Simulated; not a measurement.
# The cost of calculations on Mo3Se5

Mo3Se5 has 8 atoms, and is taken here as neutral and with spin multiplicity 1. A run at the MP2/def2-SVP level (253 basis functions) took 2.4 min, on 6 threads of an Intel Xeon at 2.5 GHz, building on an earlier run.

Neighbour distances: Mo–Mo 2.29 to 2.56 Å, Mo–Se 2.27 to 2.86 Å, Se–Se 2.44 Å. Single points, computed with an electronic-structure code. Settings: no search from other starts. Hardware for each run: 6 threads of an Intel Xeon at 2.5 GHz.

| Method | Basis | Energy (hartree) | Correlation energy (hartree) | HOMO–LUMO gap (eV) | Wall time | Notes |
| --- | --- | --- | --- | --- | --- | --- |
| PBE-D4 | def2-SVP (253 functions) | −12209.56495 | – | 0.91 | 13 s | core potential; started from an earlier run |
| r²SCAN-D4 | def2-TZVP (360 functions) | −12212.81347 | – | 1.11 | 39 s | core potential; started from an earlier run |
| HF | STO-3G (171 functions) | −23675.96145 | – | 8.12 | 28 s |  |
| B3LYP-D4 | def2-TZVP (360 functions) | −12212.97637 | – | 2.12 | 57 s | core potential; started from an earlier run |
| PBE0-D4 | def2-SVP (253 functions) | −12209.73926 | – | 2.41 | 27 s | core potential; started from an earlier run |
| MP2 | def2-SVP (253 functions) | −12202.91860 | −2.60315 | – | 2.4 min | 45 frozen orbitals; core potential; started from an earlier run |

No ratio to PBE-D4/def2-SVP is drawn for the higher levels, because of different settings or a start from an earlier run.

The MP2/def2-SVP run was launched with `dft run in.yaml --threads 6 --pin off --events-out ev --progress --plain --max-ram 7833MiB`.

Times are wall-clock times, each measured once on a shared host, where other jobs can slow it. The times of the program are those of a development build of December 2026. The results hold for the settings shown, and need not be converged.
